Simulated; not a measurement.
# Timings for C2H3Mg: r²SCAN, PBE0 and more

C2H3Mg (SMILES [CH][C][MgH2]) has 6 atoms, and is taken here as neutral and with spin multiplicity 2. A run at the PBE0/def2-TZVPD level (136 basis functions) took 23 s, on 2 threads of an Intel Xeon at 2.5 GHz (Skylake/Cascade Lake). Every run below took under a minute.

Neighbour distances: Mg–C 2.16 Å, C–C 1.20 Å, Mg–H 1.60 to 1.72 Å, C–H 1.06 Å. Single points, run with an electronic-structure code. Settings: unrestricted. Each run used 1 thread of an Arm Neoverse V1.

| Method | Basis | Energy (hartree) | Wall time | Notes |
| --- | --- | --- | --- | --- |
| r²SCAN-D4 | def2-SVP (61 functions) | −277.69103 | 2.9 s | no search from other starts |
| HF | STO-3G (22 functions) | −273.43603 | 0.18 s |  |

No cost ratio is given, since the runs differ in settings. ⟨S²⟩ of the unrestricted determinant reaches 0.98, against 0.75 for a pure spin state.

Another geometry was used too. Neighbour distances: Mg–C 2.14 Å, C–C 1.22 Å, Mg–H 1.78 Å, C–H 1.06 Å. Single point, run with an electronic-structure code. Settings: def2-TZVPD (136 functions); unrestricted. PBE0 took 23 s on 2 threads of an Intel Xeon at 2.5 GHz (Skylake/Cascade Lake). Result: energy −277.72057 hartree.

The PBE0/def2-TZVPD run was launched with `dft run input.yaml --threads 2 --pin off --max-ram 4350MiB --events-out events.jsonl --progress --plain --runs-dir runs`.

Times are wall-clock times, each measured once on a host shared with other jobs, which makes it rough. The program was a development build of December 2026, and later builds may differ in speed. Unless noted, its times include a search for a lower state from other starts. Results belong to these settings; their convergence is not shown here.
